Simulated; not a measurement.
How long does CCSD(T) take for C4H5P?

C4H5P (SMILES C=C(C)C#P) has 10 atoms, and is taken here as neutral and with spin multiplicity 1. A run at the CCSD(T)/def2-SVP level (99 basis functions) needed 8.4 s, on 2 threads of an Intel Xeon at 2.7 GHz. Every run below took under a minute.

Neighbour distances: C–P 1.56 Å, C–C 1.35 to 1.52 Å, C–H 1.09 to 1.10 Å. Single points, run with an electronic-structure code. Each run used 2 threads of an Intel Xeon at 2.7 GHz.

Method   Basis                       Energy (hartree)  Correlation energy (hartree)  Wall time  Notes
MP2      def2-TZVPP (236 functions)  −495.91225        −0.79323                      13 s       9 frozen orbitals
CCSD(T)  def2-SVP (99 functions)     −495.55817        −0.72585                      8.4 s      9 frozen orbitals

No ratio is drawn from the two times, since the runs differ in settings.

Another geometry was used too. Neighbour distances: C–P 1.56 Å, C–C 1.34 to 1.51 Å, C–H 1.08 to 1.09 Å. Single point, computed with an electronic-structure code. Settings: def2-SVP (99 functions); no search from other starts. r²SCAN-D4 took 1.3 s on 2 threads of an Intel Xeon at 2.7 GHz. Result: energy −496.37569 hartree.

The CCSD(T)/def2-SVP run was launched with:
    dft run input.yaml --threads 2 --pin off --max-ram 4350MiB --events-out events.jsonl --progress --plain --runs-dir runs

Times are wall-clock times, each measured once on a host shared with other jobs, which makes it rough. The program was a development build of December 2026, and later builds may differ in speed. Unless noted, its times include a search for a lower state from other starts. The results hold for the settings shown, and need not be converged.
